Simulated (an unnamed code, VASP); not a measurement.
# How long does HSE06 take for Ge12Si20?

The system is an interface cell of composition Ge12Si20. A run at the HSE06+SOC level (32 atoms, 2×2×1 k mesh) needed 85 s in the unnamed code, on one NVIDIA GB300 GPU and 8 threads of an Arm Neoverse V2.

Cell: 32 atoms, edges of 8.026, 8.026 and 10.712 Å, angles of 90°. Single point with forces, populations and analysis of states, run with the unnamed code. Settings: plane waves to 420 eV with PAW; a 2×2×1 k mesh; noncollinear spin. HSE06+SOC took 85 s on one NVIDIA GB300 GPU and 8 threads of an Arm Neoverse V2. Result: gap 0.58 eV, largest force 0.036 eV/Å.

The cell is the same as above. Single point with forces and stress, computed with VASP 6.6.1. Settings: plane waves to 410 eV with PAW (Ge_d, Si); a 3×3×1 k mesh; no spin polarisation; PBEsol. Result: no gap, largest force 0.016 eV/Å.

A busy host probably lengthened the run of PBEsol.

The HSE06+SOC run was launched with `dft run in.yaml --threads 8 --pin off --max-ram 118750MiB --runs-dir r --events-out ev --progress --plain --backend cuda --devices 0,`.

Times are wall-clock times, each measured once on a host shared with other jobs, which makes it rough. Other jobs may have used the GPU too. The unnamed code was a development build of December 2026, and later builds may differ in speed. With spin, its times can include a search for a lower state. Gaps lie between the cell's highest filled and lowest empty level on the k mesh. The 3×3×1 mesh is coarse, and a denser one would cost more. Results belong to these settings; their convergence is not shown here.
